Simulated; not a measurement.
# Timings for Si3H3OF: HF and r²SCAN

Si3H3OF (SMILES F[Si]1=[SiH][SiH2]O1) has 8 atoms, and is taken here as neutral and with spin multiplicity 1. A run at the r²SCAN-D4/def2-SVP level (97 basis functions) needed 1.7 s, on 1 thread of an Intel Xeon 6975P-C (Granite Rapids). Every run below took under ten seconds.

Neighbour distances: Si–Si 2.31 to 2.41 Å, Si–F 1.63 Å, Si–O 1.60 to 1.72 Å, Si–H 1.47 to 1.51 Å. Single points, run with an electronic-structure code. Each one ran with 1 thread of an Intel Xeon 6975P-C (Granite Rapids).
- r²SCAN-D4 (def2-SVP, 97 functions; no search from other starts): 1.7 s; energy −1044.81634 hartree, HOMO–LUMO gap 1.99 eV
- HF (STO-3G, 40 functions): 0.22 s; energy −1030.40212 hartree

No cost ratio is given, since the runs differ in settings.

The r²SCAN-D4/def2-SVP run was launched with `dft run input.yaml --threads 1 --pin off --max-ram 2610MiB --events-out events.jsonl --progress --plain --runs-dir runs`.

Times are wall-clock times, each measured once on a shared host, where other jobs can slow it. The program was a development build of December 2026, and later builds may differ in speed. Unless noted, its times include a search for a lower state from other starts. The results hold for the settings shown, and need not be converged.
